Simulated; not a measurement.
# Timings for CH3AlBFO: r²SCAN, MP2 and more

CH3AlBFO (SMILES O=B[CH2][AlH][F]) has 8 atoms, and is taken here as neutral and with spin multiplicity 1. A run at the MP2/def2-TZVPP level (208 basis functions) finished in 7.5 s, on 1 thread of an Intel Xeon Platinum 8259CL (Cascade Lake).

Neighbour distances include: Al–F 1.66 Å, Al–C 1.97 Å, B–O 1.21 Å, B–C 1.52 Å. Single points, run with an electronic-structure code. Hardware for each run: 1 thread of an Intel Xeon Platinum 8259CL (Cascade Lake).

| Method | Basis | Energy (hartree) | Correlation energy (hartree) | HOMO–LUMO gap (eV) | Dipole (D) | Wall time | Notes |
| --- | --- | --- | --- | --- | --- | --- | --- |
| PBE0 | def2-TZVPD (224 functions) | −482.13095 | – | 7.42 | 3.78 | 13 s | also forces |
| MP2 | def2-TZVPP (208 functions) | −481.59329 | −0.81845 | – | – | 7.5 s | 9 frozen orbitals |
| CCSD(T) | def2-SVP (89 functions) | −481.09027 | −0.69059 | – | – | 7.5 s | 9 frozen orbitals |

No ratio to PBE0/def2-TZVPD is drawn for MP2/def2-TZVPP or CCSD(T)/def2-SVP, since the runs differ in settings.

Another geometry was used too. Neighbour distances include: Al–F 1.65 Å, Al–C 2.00 Å, B–O 1.19 Å, B–C 1.54 Å. Single point, run with an electronic-structure code. Settings: def2-SVP (89 functions); no search from other starts. r²SCAN-D4 took 2.3 s on 1 thread of an Intel Xeon Platinum 8259CL (Cascade Lake). Result: energy −481.98602 hartree, HOMO–LUMO gap 6.05 eV.

The MP2/def2-TZVPP run was launched with `dft run input.yaml --threads 1 --pin off --max-ram 2610MiB --events-out events.jsonl --progress --plain --runs-dir runs`.

Each time is the wall time of a single run on a host shared with other jobs, which makes it rough. The program was a development build of December 2026, and later builds may differ in speed. Unless noted, its times include a search for a lower state from other starts. Results belong to these settings; their convergence is not shown here.
